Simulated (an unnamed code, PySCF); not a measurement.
# The cost of calculations on C5H5ClN2

C5H5ClN2 (SMILES Cc1ncc(Cl)cn1) has 13 atoms, and is taken here as neutral and with spin multiplicity 1.

Neighbour distances: C–Cl 1.72 Å, C–N 1.32 to 1.33 Å, C–C 1.39 to 1.49 Å, C–H 1.08 to 1.09 Å. Single points, computed with the unnamed code. Hardware for each run: 2 threads of an Intel Xeon at 2.5 GHz (Skylake/Cascade Lake).

| Method | Basis | Energy (hartree) | HOMO–LUMO gap (eV) | Wall time | Notes |
| --- | --- | --- | --- | --- | --- |
| r²SCAN-D4 | def2-SVP (141 functions) | −762.67480 | 3.90 | 6.3 s | no search from other starts |
| HF | STO-3G (49 functions) | −751.96652 | – | 0.80 s |  |

Neighbour distances: C–Cl 1.72 Å, C–N 1.32 to 1.33 Å, C–C 1.39 to 1.49 Å, C–H 1.08 to 1.09 Å. Single point, run with PySCF 2.14.0 (with in-house routines). Settings: def2-SVP (141 functions); density fitting; continuum solvent, dichloromethane; B3LYP. Result: energy −762.89101 hartree, HOMO–LUMO gap 5.65 eV, dipole 0.42 D.

The r²SCAN-D4/def2-SVP run was launched with `dft run input.yaml --threads 2 --pin off --max-ram 5220MiB --events-out events.jsonl --progress --plain --runs-dir runs`.

Times are wall-clock times, each measured once on a shared host, where other jobs can slow it. The unnamed code was a development build of December 2026, and later builds may differ in speed. Unless noted, its times include a search for a lower state from other starts. Results belong to these settings; their convergence is not shown here.
